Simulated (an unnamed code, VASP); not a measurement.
# Timings for Zn10Ga8As8Se10: HSE06 and more

The system is an interface cell of composition Zn10Ga8As8Se10. A run at the HSE06 level (36 atoms, 4×3×1 k mesh) needed 74 s in the unnamed code, on one NVIDIA GB300 GPU and 8 threads of an Arm Neoverse V2.

Cell: 36 atoms, edges of 4.002, 5.660 and 35.868 Å, angles of 90°. Single points with forces, populations and analysis of states, run with the unnamed code. Settings: a 4×3×1 k mesh; no spin polarisation. Each one ran with one NVIDIA GB300 GPU and 8 threads of an Arm Neoverse V2.

| Method | Basis | Gap (eV) | Largest force (eV/Å) | Wall time |
| --- | --- | --- | --- | --- |
| r²SCAN | PAW, 500 eV | 1.09 | 0.073 | 6.1 s |
| HSE06 | PAW, 420 eV | 1.50 | 0.154 | 74 s |

No cost ratio is given, since the runs differ in settings.

Another structure of this composition: 36 atoms, edges of 4.002, 5.660 and 35.855 Å, angles of 90°. Single point with forces, stress and fields on a grid, run with VASP 6.6.1. Settings: plane waves to 400 eV with PAW (As, Ga_d, Se, Zn); a 6×4×1 k mesh; no spin polarisation; PBEsol. Result: gap 0.41 eV, largest force 0.574 eV/Å.

The forces show that the atoms are well away from equilibrium.

The HSE06 run was launched with `dft run in.yaml --threads 8 --pin off --max-ram 118750MiB --runs-dir r --events-out ev --progress --plain --backend cuda --devices 0,`.

Times are wall-clock times, each measured once on a host shared with other jobs, which makes it rough. Other jobs may have used the GPU too. The unnamed code was a development build of December 2026, and later builds may differ in speed. Gaps lie between the cell's highest filled and lowest empty level on the k mesh. Results belong to these settings; their convergence is not shown here.
